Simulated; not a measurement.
# Rb3TiF7: results and run times by method

The system is a periodic cell of composition Rb3TiF7. A run at the HSE06 level (22 atoms, 2×2×4 k mesh) finished in 9.8 min, on 6 threads of an Intel Xeon Platinum 8259CL (Cascade Lake).

Cell: 22 atoms, space group P4/mbm, edges of 8.083, 8.083 and 5.945 Å, angles of 90°, 17.65 Å³ per atom. Single points with forces, stress, DOS, Bader charges, populations and fields on a grid, run with an electronic-structure code. Settings: no spin polarisation. Each run used 6 threads of an Intel Xeon Platinum 8259CL (Cascade Lake).

| Method | Basis | k mesh | Gap (eV) | Pressure (GPa) | Largest force (eV/Å) | Wall time | Notes |
| --- | --- | --- | --- | --- | --- | --- | --- |
| r²SCAN | PAW (an earlier set), 500 eV | 4×4×6 | 3.68 | 0.0 | 0.008 | 2.6 min | also bands on a path |
| HSE06 | PAW (an earlier set), 420 eV | 2×2×4 | 5.28 | 0.5 | 0.252 | 9.8 min | also bands on a path |
| PBE0 | PAW (an earlier set), 420 eV | 2×2×4 | 6.07 | 0.4 | 0.259 | 3.9 min |  |

No ratio to r²SCAN is drawn for HSE06 or PBE0, since the runs differ in settings.

Starting cell: 22 atoms, space group P4/mbm, edges of 8.202, 8.202 and 5.979 Å, angles of 90°, 18.28 Å³ per atom. Relaxation of cell and atoms, computed with an electronic-structure code. Settings: plane waves to 500 eV with PAW (an earlier set); a 4×4×6 k mesh; no spin polarisation. r²SCAN took 3.5 min on 6 threads of an Intel Xeon Platinum 8259CL (Cascade Lake). Result: relaxed volume 17.65 Å³/atom, gap 3.68 eV.

The HSE06 run was launched with `dft run input.yaml --threads 6 --pin off --max-ram 14336MiB --backend cpu --events-out ev --progress --plain --runs-dir out`.

Each time is the wall time of a single run on a shared host, where other jobs can slow it. The program was a development build of December 2026, and later builds may differ in speed. Gaps are read on the k mesh, which can miss the band edges. Results belong to these settings; their convergence is not shown here.
